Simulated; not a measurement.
# What r²SCAN and CCSD(T) cost for CHFLi

CHFLi has 4 atoms, and is taken here as neutral and with spin multiplicity 2. A run at the CCSD(T)/def2-TZVPP level (95 basis functions) needed 6.9 s, on 1 thread of an Arm Neoverse V2. Every run below took under ten seconds.

Neighbour distances: C–F 1.55 Å, Li–F 1.78 Å, Li–C 1.86 Å, C–H 1.11 Å. Single points, computed with an electronic-structure code. Settings: unrestricted. Each one ran with 1 thread of an Arm Neoverse V2.
- PBE0 (def2-TZVPD, 103 functions; also forces): 2.4 s; energy −145.87497 hartree, dipole 4.40 D
- CCSD(T) (def2-TZVPP, 95 functions; 2 frozen orbitals): 6.9 s; energy −145.78469 hartree, correlation energy −0.46615 hartree

No cost ratio is given, since the runs differ in settings.

Another geometry was used too. Neighbour distances: C–F 1.48 Å, Li–F 1.84 Å, Li–C 1.85 Å, C–H 1.09 Å. Single point, computed with an electronic-structure code. Settings: def2-SVP (42 functions); unrestricted; no search from other starts. r²SCAN-D4 took 1.4 s on 1 thread of an Arm Neoverse V2. Result: energy −145.79350 hartree.

The CCSD(T)/def2-TZVPP run was launched with `dft run input.yaml --threads 1 --pin off --max-ram 2610MiB --events-out events.jsonl --progress --plain --runs-dir runs`.

Each time is the wall time of a single run on a shared host, where other jobs can slow it. The program was a development build of December 2026, and later builds may differ in speed. Unless noted, its times include a search for a lower state from other starts. The results hold for the settings shown, and need not be converged.
